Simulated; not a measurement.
C2H6GaNO3: results and run times by method

C2H6GaNO3 has 13 atoms, and is taken here as neutral and with spin multiplicity 1. A run at the r²SCAN-D4/def2-SVP level (146 basis functions) took 1.9 s, on 2 threads of an Intel Xeon 6975P-C (Granite Rapids). Every run below took under ten seconds.

Neighbour distances include: Ga–O 1.74 to 1.89 Å, Ga–C 2.04 to 2.24 Å, C–O 1.38 to 1.39 Å, C–N 1.47 Å. Single points, run with an electronic-structure code. Each one ran with 2 threads of an Intel Xeon 6975P-C (Granite Rapids).

Method     Basis                     Energy (hartree)  HOMO–LUMO gap (eV)  Wall time  Notes
r²SCAN-D4  def2-SVP (146 functions)  −2284.42364       4.73                1.9 s      no search from other starts
HF         STO-3G (54 functions)     −2254.46664       –                   0.36 s

No cost ratio is given, since the runs differ in settings.

The r²SCAN-D4/def2-SVP run was launched with:
    dft run input.yaml --threads 2 --pin off --max-ram 6090MiB --events-out events.jsonl --progress --plain --runs-dir runs

Each time is the wall time of a single run on a host shared with other jobs, which makes it rough. The program was a development build of December 2026, and later builds may differ in speed. Unless noted, its times include a search for a lower state from other starts. Results belong to these settings; their convergence is not shown here.
